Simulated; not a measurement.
# Timings for GaSiPHF: HF and r²SCAN

GaSiPHF (SMILES [F][Ga][P][SiH]) has 5 atoms, and is taken here as neutral and with spin multiplicity 3, which need not be its ground state. A run at the r²SCAN-D4/def2-SVP level (87 basis functions) finished in 4.5 s, on 2 threads of an Intel Xeon Platinum 8259CL (Cascade Lake).

Neighbour distances: Ga–P 2.60 Å, Ga–F 1.85 Å, Si–P 2.15 Å, Si–H 1.49 Å. Single points, run with an electronic-structure code. Settings: unrestricted. Each run used 2 threads of an Intel Xeon Platinum 8259CL (Cascade Lake).
- r²SCAN-D4 (def2-SVP, 87 functions; no search from other starts): 4.5 s; energy −2655.48428 hartree
- HF (STO-3G, 42 functions): 17 s; energy −2622.02597 hartree

No cost ratio is given, since the runs differ in settings. ⟨S²⟩ of the unrestricted determinant reaches 2.56, against 2.00 for a pure spin state.

The r²SCAN-D4/def2-SVP run was launched with `dft run input.yaml --threads 2 --pin off --max-ram 4350MiB --events-out events.jsonl --progress --plain --runs-dir runs`.

Each time is the wall time of a single run on a host shared with other jobs, which makes it rough. The program was a development build of December 2026, and later builds may differ in speed. Unless noted, its times include a search for a lower state from other starts. Results belong to these settings; their convergence is not shown here.
